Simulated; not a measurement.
HfB: results and run times by method

HfB has 2 atoms, and is taken here with a charge of +1 and with spin multiplicity 3, which need not be its ground state. A run at the CCSD(T)/def2-QZVPP level (138 basis functions) took 40 s, on one NVIDIA H100 GPU and 2 threads of an AMD EPYC 7R13 (Zen 3). Every run below took under a minute.

Neighbour distances: Hf–B 2.32 Å. Single points, run with an electronic-structure code. Settings: unrestricted; core potential.

Method   Basis                       Energy (hartree)  Correlation energy (hartree)  Wall time  Hardware                                            Notes
BLYP     def2-QZVPP (138 functions)  −72.34049         –                             13 s       1 × NVIDIA H100 + 2 threads, AMD EPYC 7R13 (Zen 3)
PBE      def2-QZVPP (138 functions)  −72.33824         –                             12 s       1 × NVIDIA H100 + 2 threads, AMD EPYC 7R13 (Zen 3)
B97M-V   def2-QZVPP (138 functions)  −72.37038         –                             18 s       1 × NVIDIA H100 + 2 threads, AMD EPYC 7R13 (Zen 3)
r²SCAN   def2-QZVPP (138 functions)  −72.36283         –                             25 s       1 × NVIDIA H100 + 2 threads, AMD EPYC 7R13 (Zen 3)
HF       def2-QZVPP (138 functions)  −71.73005         –                             35 s       1 thread, AMD EPYC 7R13 (Zen 3)
B3LYP    def2-QZVPP (138 functions)  −72.37655         –                             7.0 s      1 × NVIDIA H100 + 2 threads, AMD EPYC 7R13 (Zen 3)
PBE0     def2-QZVPP (138 functions)  −72.30534         –                             9.0 s      1 × NVIDIA H100 + 2 threads, AMD EPYC 7R13 (Zen 3)
ωB97M-V  def2-QZVPP (138 functions)  −72.25994         –                             16 s       1 × NVIDIA H100 + 2 threads, AMD EPYC 7R13 (Zen 3)
B2PLYP   def2-QZVPP (138 functions)  −72.16168         –                             15 s       1 × NVIDIA H100 + 2 threads, AMD EPYC 7R13 (Zen 3)  5 frozen orbitals
RPA@PBE  def2-TZVP (71 functions)    −71.95374         −0.25928                      27 s       1 thread, AMD EPYC 7R13 (Zen 3)                     5 frozen orbitals
CCSD(T)  def2-QZVPP (138 functions)  −71.86766         −0.14177                      40 s       1 × NVIDIA H100 + 2 threads, AMD EPYC 7R13 (Zen 3)  5 frozen orbitals

No ratio to PBE/def2-QZVPP is drawn for the higher levels, because of different hardware or settings or searches for a lower state. Some correlated runs don't start from the lowest Hartree–Fock determinant. ⟨S²⟩ of the unrestricted determinant reaches 2.95, against 2.00 for a pure spin state. The T1 diagnostic reaches 0.067, so coupled cluster is less dependable here than usual.

Another geometry was used too. Neighbour distances: Hf–B 2.17 Å. Single points, run with an electronic-structure code. Settings: core potential.

Method   Basis                      Energy (hartree)  Wall time  Hardware                                            Notes
PBE      def2-TZVPP (87 functions)  −72.33883         28 s       1 thread, AMD EPYC 7R13 (Zen 3)                     unrestricted
full CI  def2-SVP (46 functions)    −71.79913         17 s       1 × NVIDIA H100 + 5 threads, AMD EPYC 7R13 (Zen 3)  5 frozen orbitals; restricted open-shell

No ratio is drawn from the two times, since the runs differ in hardware and settings. ⟨S²⟩ of the unrestricted determinant reaches 2.92, against 2.00 for a pure spin state.

The CCSD(T)/def2-QZVPP run was launched with:
    dft run in.yaml --threads 2 --pin off --events-out ev --progress --plain --max-ram 24576MiB --backend cuda --devices 0, --max-vram 18GiB

Times are wall-clock times, each measured once on a host shared with other jobs, which makes it rough. Other jobs may have used the GPU too. The times of the program are those of a development build of December 2026. Unless noted, its times include a search for a lower state from other starts. Results belong to these settings; their convergence is not shown here.
